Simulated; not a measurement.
GaGeSiH4Cl at 4 levels of theory: results, times and hardware

GaGeSiH4Cl (SMILES [SiH3][GeH-][Ga+][Cl]) has 8 atoms, and is taken here as neutral and with spin multiplicity 1. A run at the CCSD(T)/def2-SVP level (120 basis functions) finished in 15 s, on 2 threads of an Intel Xeon Platinum 8259CL (Cascade Lake). Every run below took under a minute.

Neighbour distances include: Ga–Ge 2.43 Å, Ga–Cl 2.17 Å, Ge–Si 2.50 Å, Ge–H 1.62 Å. Single points, run with an electronic-structure code. Hardware for each run: 2 threads of an Intel Xeon Platinum 8259CL (Cascade Lake).

Method   Basis                       Energy (hartree)  Correlation energy (hartree)  HOMO–LUMO gap (eV)  Dipole (D)  Wall time  Notes
PBE0     def2-TZVPD (233 functions)  −4753.23906       –                             4.81                0.74        15 s       also forces
MP2      def2-TZVPP (236 functions)  −4750.22228       −0.78351                      –                   –           9.3 s      28 frozen orbitals
CCSD(T)  def2-SVP (120 functions)    −4749.38341       −0.71901                      –                   –           15 s       28 frozen orbitals

No ratio to PBE0/def2-TZVPD is drawn for MP2/def2-TZVPP or CCSD(T)/def2-SVP, since the runs differ in settings.

Another geometry was used too. Neighbour distances include: Ga–Ge 2.50 Å, Ga–Cl 2.13 Å, Ge–Si 2.43 Å, Ge–H 1.63 Å. Single point, computed with an electronic-structure code. Settings: def2-SVP (120 functions); no search from other starts. r²SCAN-D4 took 3.3 s on 2 threads of an Intel Xeon Platinum 8259CL (Cascade Lake). Result: energy −4753.18476 hartree, HOMO–LUMO gap 2.40 eV.

The CCSD(T)/def2-SVP run was launched with:
    dft run input.yaml --threads 2 --pin off --max-ram 4350MiB --events-out events.jsonl --progress --plain --runs-dir runs

Times are wall-clock times, each measured once on a host shared with other jobs, which makes it rough. The times of the program are those of a development build of December 2026. Unless noted, its times include a search for a lower state from other starts. The results hold for the settings shown, and need not be converged.
